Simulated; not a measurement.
# The cost of calculations on Al48SbN47

The system is a supercell of composition Al48SbN47 with a charge of −1 per cell. A run at the HSE06 level (96 atoms, 1×1×1 shifted k mesh) needed 41 s, on one NVIDIA H100 GPU and 4 threads of an AMD EPYC 7R13 (Zen 3), building on an earlier run.

Cell: 96 atoms, edges of 10.842, 10.842 and 10.035 Å, angles of 90°, 90° and 120°, 10.64 Å³ per atom. Single points with forces, computed with an electronic-structure code. Settings: spin-polarised; total moment held. Each one ran with one NVIDIA H100 GPU and 4 threads of an AMD EPYC 7R13 (Zen 3).

| Method | Basis | k mesh | Gap (eV) | Largest force (eV/Å) | Net moment (μB) | Wall time | Notes |
| --- | --- | --- | --- | --- | --- | --- | --- |
| PBE | PAW (an earlier set), 420 eV | 2×2×2 shifted | 0.73 | 0.093 | 1.00 | 17 s | started from an earlier run; also populations, field gradients and analysis of states |
| r²SCAN | PAW (an earlier set), 500 eV | 1×1×1 shifted | 1.60 | 0.134 | 1.00 | 5.4 s |  |
| HSE06 | PAW (an earlier set), 420 eV | 1×1×1 shifted | 2.00 | 0.099 | 1.00 | 41 s | started from an earlier run; also populations, field gradients and analysis of states |

No ratio to PBE is drawn for r²SCAN or HSE06, since the runs differ in settings.

Times are wall-clock times, each measured once on a shared host, where other jobs can slow it. Other jobs may have used the GPU too. The times of the program are those of a development build of December 2026. With spin, its times can include a search for a lower state. Gaps lie between the cell's highest filled and lowest empty level on the k mesh. The results hold for the settings shown, and need not be converged.
